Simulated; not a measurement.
# Timings for ZnBSnH3O: HF and r²SCAN

ZnBSnH3O has 7 atoms, and is taken here as neutral and with spin multiplicity 1. A run at the r²SCAN-D4/def2-SVP level (100 basis functions) needed 2.2 s, on 2 threads of an Arm Neoverse V1. Every run below took under ten seconds.

Neighbour distances: Zn–Sn 2.47 Å, B–O 1.19 Å, Sn–H 1.78 Å, B–H 1.15 Å. No bond of normal length joins BHO and ZnSnH2, which come within 3.23 Å. Single points, computed with an electronic-structure code. Each run used 2 threads of an Arm Neoverse V1.

| Method | Basis | Energy (hartree) | Wall time | Notes |
| --- | --- | --- | --- | --- |
| r²SCAN-D4 | def2-SVP (100 functions) | −2095.23236 | 2.2 s | no search from other starts; core potential |
| HF | STO-3G (58 functions) | −7820.47225 | 3.3 s |  |

No cost ratio is given, since the runs differ in settings.

The r²SCAN-D4/def2-SVP run was launched with `dft run input.yaml --threads 2 --pin off --max-ram 4350MiB --events-out events.jsonl --progress --plain --runs-dir runs`.

Each time is the wall time of a single run on a host shared with other jobs, which makes it rough. The program was a development build of December 2026, and later builds may differ in speed. Unless noted, its times include a search for a lower state from other starts. Results belong to these settings; their convergence is not shown here.
